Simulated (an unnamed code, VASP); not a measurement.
What PBE and G₀W₀@PBE cost for Mg3Sb2

The system is a crystal of composition Mg3Sb2. A run at the G₀W₀@PBE level (5 atoms, 6×6×2 k mesh) took 29 s in the unnamed code, on one NVIDIA H100 GPU and 2 threads of an AMD EPYC 7R13 (Zen 3).

Cell: 5 atoms, space group P-3m1, edges of 4.582, 4.582 and 7.244 Å, angles of 90°, 90° and 120°, 26.34 Å³ per atom. Single points, run with the unnamed code. Settings: no spin polarisation.

Method      Basis        k mesh  Gap (eV)  Pressure (GPa)  Largest force (eV/Å)  Wall time  Hardware                                              Notes
PBE         PAW, 420 eV  6×6×3   0.29      0.9             0.469                 2.1 s      2 threads, Intel Xeon Platinum 8259CL (Cascade Lake)  also forces and stress
r²SCAN      PAW, 500 eV  6×6×4   0.63      0.0             0.338                 5.1 s      2 threads, AMD EPYC 7R13 (Zen 3)                      also forces, stress and bands on a path
HSE06       PAW, 420 eV  6×6×4   0.71      −0.1            0.387                 44 s       1 × NVIDIA H100 + 2 threads, AMD EPYC 7R13 (Zen 3)    also forces, stress, bands on a path and fields on a grid
PBE0        PAW, 420 eV  6×6×4   1.30      −0.1            0.382                 2.2 min    1 × NVIDIA H100 + 2 threads, AMD EPYC 7R13 (Zen 3)    also forces, stress, bands on a path and fields on a grid
G₀W₀@HSE06  PAW, 420 eV  6×6×2   0.88      –               –                     59 s       1 × NVIDIA H100 + 2 threads, AMD EPYC 7R13 (Zen 3)    299 empty bands; screening to 100 eV; contour deformation
G₀W₀@PBE    PAW, 420 eV  6×6×2   0.76      –               –                     29 s       1 × NVIDIA H100 + 2 threads, AMD EPYC 7R13 (Zen 3)    662 empty bands; screening to 170 eV; contour deformation

No ratio to PBE is drawn for the higher levels, since the runs differ in hardware and settings. The 0.88 eV of G₀W₀@HSE06 is a quasiparticle gap; its starting point has 0.71 eV.

The starting cell is the same as above. Relaxations of cell and atoms, run with VASP 6.6.1. Settings: plane waves to 600 eV with PAW (Mg, Sb); a 9×9×5 k mesh; no spin polarisation. Hardware for each run: 1 MPI rank on an AMD EPYC 9R45 (Zen 5).

Method  Relaxed volume (Å³/atom)  Gap (eV)
AM05    25.88                     0.16
r²SCAN  26.18                     0.57

The cell relaxes to 26.18 Å³ per atom with r²SCAN, against 25.88 with AM05.

The r²SCAN (VASP) run was launched with:
    mpirun -np 1 vasp_std > vasp.out

Times are wall-clock times, each measured once on a host shared with other jobs, which makes it rough. Other jobs may have used the GPU too. The times of the unnamed code are those of a development build of December 2026. Gaps are read on the k mesh, which can miss the band edges. The results hold for the settings shown, and need not be converged.
